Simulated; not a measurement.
# The cost of calculations on CCuFO2

CCuFO2 (SMILES O=C=[O+][Cu-][F]) has 5 atoms, and is taken here as neutral and with spin multiplicity 1. A run at the CCSD(T)/def2-SVP level (87 basis functions) finished in 19 s, on 1 thread of an Arm Neoverse V1. Every run below took under a minute.

Neighbour distances: Cu–F 1.75 Å, Cu–O 1.93 Å, C–O 1.15 to 1.17 Å. Single points, computed with an electronic-structure code. Hardware for each run: 1 thread of an Arm Neoverse V1.
- PBE0 (def2-TZVPD, 205 functions; also forces): 14 s; energy −1928.55813 hartree, HOMO–LUMO gap 5.53 eV, dipole 6.78 D
- MP2 (def2-TZVPP, 188 functions; 9 frozen orbitals): 7.5 s; energy −1927.86760 hartree, correlation energy −1.72597 hartree
- CCSD(T) (def2-SVP, 87 functions; 9 frozen orbitals): 19 s; energy −1926.60738 hartree, correlation energy −1.05761 hartree

No ratio to PBE0/def2-TZVPD is drawn for MP2/def2-TZVPP or CCSD(T)/def2-SVP, since the runs differ in settings.

Another geometry was used too. Neighbour distances: Cu–F 1.69 Å, Cu–O 1.83 Å, C–O 1.14 to 1.16 Å. Single point, computed with an electronic-structure code. Settings: def2-SVP (87 functions); no search from other starts. r²SCAN-D4 took 3.3 s on 1 thread of an Arm Neoverse V1. Result: energy −1928.35362 hartree.

The CCSD(T)/def2-SVP run was launched with `dft run input.yaml --threads 1 --pin off --max-ram 2610MiB --events-out events.jsonl --progress --plain --runs-dir runs`.

Times are wall-clock times, each measured once on a shared host, where other jobs can slow it. The program was a development build of December 2026, and later builds may differ in speed. Unless noted, its times include a search for a lower state from other starts. The results hold for the settings shown, and need not be converged.
